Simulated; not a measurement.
# What PBE and r²SCAN cost for Ga3P3Te

The system is a crystal of composition Ga3P3Te. A run at the r²SCAN level (7 atoms, 6×8×6 k mesh) took 40 s, on 1 thread of an AMD EPYC 9R45 (Zen 5). Every run below took under five minutes.

Cell: 7 atoms, space group Pm, edges of 6.308, 4.060 and 6.589 Å, angles of 90°, 109.4° and 90°, 22.74 Å³ per atom. Single points with forces and stress, run with an electronic-structure code. Settings: a 6×8×6 k mesh; no spin polarisation. Each one ran with 1 thread of an AMD EPYC 9R45 (Zen 5).

| Method | Basis | Gap (eV) | Pressure (GPa) | Largest force (eV/Å) | Wall time | Notes |
| --- | --- | --- | --- | --- | --- | --- |
| PBE | PAW, 420 eV | 0.04 | 0.0 | 0.005 | 2.7 min | also bands on a path, DOS, Bader charges, populations and fields on a grid |
| r²SCAN | PAW, 500 eV | 0.25 | −2.0 | 0.266 | 40 s |  |

No cost ratio is given, since the runs differ in settings.

The r²SCAN run was launched with `dft run input.yaml --threads 1 --pin off --max-ram 2560MiB --backend cpu --events-out ev --progress --plain --runs-dir out`.

Each time is the wall time of a single run on a shared host, where other jobs can slow it. The times of the program are those of a development build of December 2026. Gaps are read on the k mesh, which can miss the band edges. The results hold for the settings shown, and need not be converged.
